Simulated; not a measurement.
# GaSi30: results and run times by method

The system is a supercell of composition GaSi30 with a charge of +2 per cell. A run at the HSE06 level (31 atoms, 1×1×1 shifted k mesh) needed 42 s, on one NVIDIA H100 GPU and 2 threads of an AMD EPYC 7R13 (Zen 3), building on an earlier run. Every run below took under a minute.

Cell: 31 atoms, edges of 9.474 Å, angles of 109.5°, 21.12 Å³ per atom. Single points with forces, computed with an electronic-structure code. Settings: a 1×1×1 shifted k mesh; spin-polarised; total moment held. Hardware for each run: one NVIDIA H100 GPU and 2 threads of an AMD EPYC 7R13 (Zen 3).
- LDA (plane waves to 420 eV with PAW (an earlier set)): 6.3 s; gap 0.10 eV, largest force 0.182 eV/Å, net moment 1.00 μB
- PBE (plane waves to 550 eV with PAW (an earlier set)): 6.3 s; gap 0.13 eV, largest force 0.023 eV/Å, net moment 1.00 μB
- r²SCAN (plane waves to 500 eV with PAW (an earlier set)): 9.2 s; gap 0.19 eV, largest force 0.181 eV/Å, net moment 1.00 μB
- HSE06 (plane waves to 420 eV with PAW (an earlier set); started from an earlier run; also populations, field gradients and analysis of states): 42 s; largest force 0.129 eV/Å

No ratio to PBE is drawn for r²SCAN or HSE06, since the runs differ in settings. At one k point in this cell, the results of HSE06 may be off.

Times are wall-clock times, each measured once on a shared host, where other jobs can slow it. Other jobs may have used the GPU too. The times of the program are those of a development build of December 2026. With spin, its times can include a search for a lower state. Gaps lie between the cell's highest filled and lowest empty level on the k mesh. The 1×1×1 mesh is coarse, and a denser one would cost more. The results hold for the settings shown, and need not be converged.
